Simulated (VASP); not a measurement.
# What PBE and r²SCAN cost for NiC2N2S2

The system is a crystal of composition NiC2N2S2. A run at the r²SCAN level (7 atoms, 4×4×2 k mesh) finished in 9.2 min in VASP, with 1 MPI rank on an Intel Xeon. Every run below took under ten minutes.

Cell: 7 atoms, space group C2/m, edges of 5.556, 5.556 and 6.163 Å, angles of 73.5°, 73.5° and 38°, 15.96 Å³ per atom. Single points with forces, stress and populations, computed with VASP 6.6.1. Settings: a 4×4×2 k mesh; spin-polarised.
- PBE (plane waves to 600 eV with PAW (C, N, Ni, S)): 8.5 min with 1 MPI rank on an Intel Xeon (Emerald Rapids); gap 0.49 eV, pressure 2.3 GPa, largest force 2.808 eV/Å, net moment 1.96 μB
- r²SCAN (plane waves to 660 eV with PAW (C, N, Ni, S)): 9.2 min with 1 MPI rank on an Intel Xeon; gap 1.32 eV, pressure 0.5 GPa, largest force 3.449 eV/Å, net moment 2.00 μB

No ratio is drawn from the two times, since the runs differ in hardware and settings. The forces show that the atoms are well away from equilibrium. The time of r²SCAN includes a first step with PBE, which took 2.7 min. A busy host probably lengthened the run of PBE.

Each step of the r²SCAN run was launched with `mpirun -np 1 vasp_std > vasp.out`.

Times are wall-clock times, each measured once on a host shared with other jobs, which makes it rough. Gaps are read on the k mesh, which can miss the band edges. The results hold for the settings shown, and need not be converged.
